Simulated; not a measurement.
# Timings for C2H6GaN: PBE, CCSD(T) and more

C2H6GaN has 10 atoms, and is taken here as neutral and with spin multiplicity 1. A run at the CCSD(T)/def2-TZVPP level (225 basis functions) finished in 31 s, on 4 threads of an Arm Neoverse V2. Every run below took under a minute.

Neighbour distances include: Ga–N 2.41 Å, Ga–C 1.99 Å, C–N 1.47 Å, Ga–H 1.56 Å. Single points, run with an electronic-structure code. Hardware for each run: 4 threads of an Arm Neoverse V2.

| Method | Basis | Energy (hartree) | Correlation energy (hartree) | HOMO–LUMO gap (eV) | Dipole (D) | Wall time | Notes |
| --- | --- | --- | --- | --- | --- | --- | --- |
| PBE-D4 | def2-TZVPP (225 functions) | −2058.95523 | – | 2.72 | 0.98 | 2.0 s | also forces |
| r²SCAN-D4 | def2-TZVPP (225 functions) | −2059.32435 | – | 3.26 | 1.03 | 4.0 s | also forces |
| PBE0-D4 | def2-TZVPP (225 functions) | −2059.00800 | – | 4.93 | – | 2.3 s |  |
| ωB97M-V | def2-TZVPP (225 functions) | −2059.24499 | – | 8.93 | 1.17 | 9.0 s | also forces |
| ωB97X-V | def2-TZVPP (225 functions) | −2059.19910 | – | 9.25 | – | 6.5 s |  |
| B2PLYP | def2-TZVPP (225 functions) | −2058.92921 | – | – | – | 4.1 s | 12 frozen orbitals |
| MP2 | def2-QZVPP (440 functions) | −2058.01804 | −1.06801 | – | – | 17 s | 12 frozen orbitals |
| CCSD(T) | def2-TZVPP (225 functions) | −2057.74506 | −0.84150 | – | – | 31 s | 12 frozen orbitals |

On like hardware and at like settings, r²SCAN-D4/def2-TZVPP took about 2.0 times as long as PBE-D4/def2-TZVPP, and ωB97M-V/def2-TZVPP about 4.5 times. No ratio to PBE-D4/def2-TZVPP is drawn for the other higher levels, since the runs differ in settings.

The CCSD(T)/def2-TZVPP run was launched with `dft run in.yaml --threads 4 --pin off --events-out ev --progress --plain --max-ram 10444MiB`.

Times are wall-clock times, each measured once on a shared host, where other jobs can slow it. The times of the program are those of a development build of December 2026. Unless noted, its times include a search for a lower state from other starts. The results hold for the settings shown, and need not be converged.
